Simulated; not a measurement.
Timings for HfZr2Se6: PBE and r²SCAN

The system is a crystal of composition HfZr2Se6. A run at the r²SCAN level (9 atoms, 6×6×6 k mesh) finished in 3.0 min, on 4 threads of an Intel Xeon Platinum 8259CL (Cascade Lake). Every run below took under five minutes.

Cell: 9 atoms, space group R-3, edges of 7.908 Å, angles of 49°, 28.78 Å³ per atom. Single points with forces and stress, run with an electronic-structure code. Settings: no spin polarisation. Each one ran with 4 threads of an Intel Xeon Platinum 8259CL (Cascade Lake).

Method  Basis        k mesh  Gap (eV)  Pressure (GPa)  Largest force (eV/Å)  Wall time  Notes
PBE     PAW, 420 eV  3×3×3   0.58      0.0             0.005                 3.7 s
r²SCAN  PAW, 500 eV  6×6×6   0.77      −0.7            0.169                 3.0 min    also bands on a path, DOS, Bader charges, populations and fields on a grid

No cost ratio is given, since the runs differ in settings.

The r²SCAN run was launched with:
    dft run input.yaml --threads 4 --pin off --max-ram 8192MiB --backend cpu --events-out ev --progress --plain --runs-dir out

Each time is the wall time of a single run on a host shared with other jobs, which makes it rough. The times of the program are those of a development build of December 2026. Gaps are read on the k mesh, which can miss the band edges. Results belong to these settings; their convergence is not shown here.
